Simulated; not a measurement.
What PBE and PBE0 cost for Sn4Ge5H16

Sn4Ge5H16 has 25 atoms, and is taken here as neutral and with spin multiplicity 1. A run at the PBE0-D4/def2-SVP level (344 basis functions) finished in 39 s, on 4 threads of an Arm Neoverse V2, building on an earlier run. Every run below took under a minute.

Neighbour distances include: Sn–Sn 2.79 Å, Sn–Ge 2.61 to 2.62 Å, Ge–Ge 2.42 to 2.43 Å, Sn–H 1.72 Å. Single points, run with an electronic-structure code. Settings: def2-SVP (344 functions); no search from other starts; core potential; started from an earlier run. Each run used 4 threads of an Arm Neoverse V2.

Method     Energy (hartree)  HOMO–LUMO gap (eV)  Dipole (D)  Wall time  Notes
PBE-D4     −11249.03605      4.56                –           16 s
r²SCAN-D4  −11250.93494      5.01                0.13        37 s       also forces
PBE0-D4    −11249.37771      6.27                –           39 s

No ratio to PBE-D4 is drawn for r²SCAN-D4 or PBE0-D4, because of different settings or a start from an earlier run.

The PBE0-D4 run was launched with:
    dft run in.yaml --threads 4 --pin off --events-out ev --progress --plain --max-ram 6963MiB

Each time is the wall time of a single run on a shared host, where other jobs can slow it. The times of the program are those of a development build of December 2026. The results hold for the settings shown, and need not be converged.
